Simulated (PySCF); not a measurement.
C4H3FN2Se at 2 levels of theory: results, times and hardware

C4H3FN2Se (SMILES Fc1ncc([SeH])cn1) has 11 atoms, and is taken here as neutral and with spin multiplicity 1. A run at the PBE0/def2-SVP level (145 basis functions) took 10 s in PySCF, on 1 thread of an Intel Xeon Platinum 8488C (Sapphire Rapids). Every run below took under a minute.

Neighbour distances include: C–Se 1.90 Å, C–F 1.32 Å, C–N 1.32 Å, C–C 1.39 to 1.40 Å. Single point, run with PySCF 2.14.0 (with in-house routines). Settings: def2-SVP (145 functions); density fitting; continuum solvent, acetonitrile. PBE0 took 10 s on 1 thread of an Intel Xeon Platinum 8488C (Sapphire Rapids). Result: energy −2763.88901 hartree, HOMO–LUMO gap 5.13 eV, dipole 4.61 D.

The geometry is the same as above. NMR calculation, run with PySCF 2.14.0 (with in-house routines). Settings: pcSseg-1 (175 functions); density fitting; continuum solvent, acetonitrile. KT3 took 20 s on 1 thread of an Intel Xeon Platinum 8488C (Sapphire Rapids). Result: mean C shielding 36.4 ppm, mean H shielding 24.72 ppm, HOMO–LUMO gap 3.25 eV.

Each time is the wall time of a single run on a shared host, where other jobs can slow it. Results belong to these settings; their convergence is not shown here.
